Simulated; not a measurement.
# NbAuO2 at 2 levels of theory: results, times and hardware

The system is a crystal of composition NbAuO2. A run at the r²SCAN level (4 atoms, 14×14×4 k mesh) took 1.7 min, on 1 thread of an Arm Neoverse N1. Every run below took under five minutes.

Cell: 4 atoms, space group C2/m, edges of 2.937, 2.937 and 9.998 Å, angles of 97.2°, 97.2° and 62.4°, 18.89 Å³ per atom. Single points with forces and stress, run with an electronic-structure code. Settings: a 14×14×4 k mesh; no spin polarisation. Hardware for each run: 1 thread of an Arm Neoverse N1.
- PBE (plane waves to 420 eV with PAW; also bands on a path, DOS, Bader charges, populations and fields on a grid): 2.8 min; no gap, pressure 0.0 GPa, largest force 0.001 eV/Å
- r²SCAN (plane waves to 500 eV with PAW): 1.7 min; no gap, pressure −2.5 GPa, largest force 0.393 eV/Å

No ratio is drawn from the two times, since the runs differ in settings.

The r²SCAN run was launched with `dft run input.yaml --threads 1 --pin off --max-ram 2560MiB --backend cpu --events-out ev --progress --plain --runs-dir out`.

Each time is the wall time of a single run on a host shared with other jobs, which makes it rough. The times of the program are those of a development build of December 2026. Results belong to these settings; their convergence is not shown here.
